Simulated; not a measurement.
CH7AlBN at 3 levels of theory: results, times and hardware

CH7AlBN has 11 atoms, and is taken here with a charge of +1 and with spin multiplicity 2. A run at the r²SCANh-D3(BJ)/x2c-TZVPPall level (233 basis functions) took 2.1 min, on 2 threads of an Arm Neoverse N1. Every run below took under five minutes.

Neighbour distances include: Al–C 1.97 Å, Al–B 2.19 Å, B–N 1.35 Å, Al–H 1.56 Å. Single points, run with an electronic-structure code. Settings: unrestricted. Each run used 2 threads of an Arm Neoverse V1.

Method     Basis                    Energy (hartree)  Wall time  Notes
r²SCAN-D4  def2-SVP (95 functions)  −363.79020        3.0 s      no search from other starts
HF         STO-3G (31 functions)    −358.43326        0.16 s

No cost ratio is given, since the runs differ in settings.

Another geometry was used too. Neighbour distances include: Al–C 1.96 Å, Al–B 2.14 Å, B–N 1.39 Å, Al–H 1.61 Å. Single point with forces, run with an electronic-structure code. Settings: x2c-TZVPPall (233 functions); restricted open-shell. r²SCANh-D3(BJ) took 2.1 min on 2 threads of an Arm Neoverse N1. Result: energy −364.48004 hartree.

The r²SCANh-D3(BJ)/x2c-TZVPPall run was launched with:
    dft run in.yaml --threads 2 --pin off --events-out ev --progress --plain --max-ram 4352MiB

Each time is the wall time of a single run on a shared host, where other jobs can slow it. The times of the program are those of a development build of December 2026. Unless noted, its times include a search for a lower state from other starts. The results hold for the settings shown, and need not be converged.
